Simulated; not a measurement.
How long does CCSD(T) take for Al2H4?

Al2H4 has 6 atoms, and is taken here with a charge of +1 and with spin multiplicity 4, which need not be its ground state. A run at the CCSD(T)/cc-pVDZ level (56 basis functions) took 15 s, on 1 thread of an Arm Neoverse V1.

Neighbour distances: Al–Al 2.60 Å, Al–H 1.58 Å. Single points, computed with an electronic-structure code. Settings: cc-pVDZ (56 functions). Each run used 1 thread of an Arm Neoverse V1.

Method   Energy (hartree)  Correlation energy (hartree)  Wall time  Notes
PBE      −486.47528        –                             3.5 s      unrestricted
r²SCAN   −486.69879        –                             10 s       unrestricted; also forces
HF       −485.68050        –                             1.2 s      unrestricted
B3LYP    −486.79286        –                             6.0 s      unrestricted
r²SCAN0  −486.67893        –                             7.5 s      unrestricted
r²SCANh  −486.69063        –                             14 s       unrestricted
B2PLYP   −486.48439        –                             6.0 s      10 frozen orbitals; unrestricted
MP2      −485.77778        −0.10529                      2.8 s      10 frozen orbitals; restricted open-shell
RPA@PBE  −485.96105        −0.33096                      3.9 s      10 frozen orbitals; unrestricted
CCSD(T)  −485.82910        −0.14860                      15 s       10 frozen orbitals; unrestricted; also forces

No ratio to PBE is drawn for the higher levels, because of different settings or searches for a lower state.

The CCSD(T) run was launched with:
    dft run in.yaml --threads 1 --pin off --events-out ev --progress --plain --max-ram 2393MiB

Times are wall-clock times, each measured once on a shared host, where other jobs can slow it. The program was a development build of December 2026, and later builds may differ in speed. Unless noted, its times include a search for a lower state from other starts. Results belong to these settings; their convergence is not shown here.
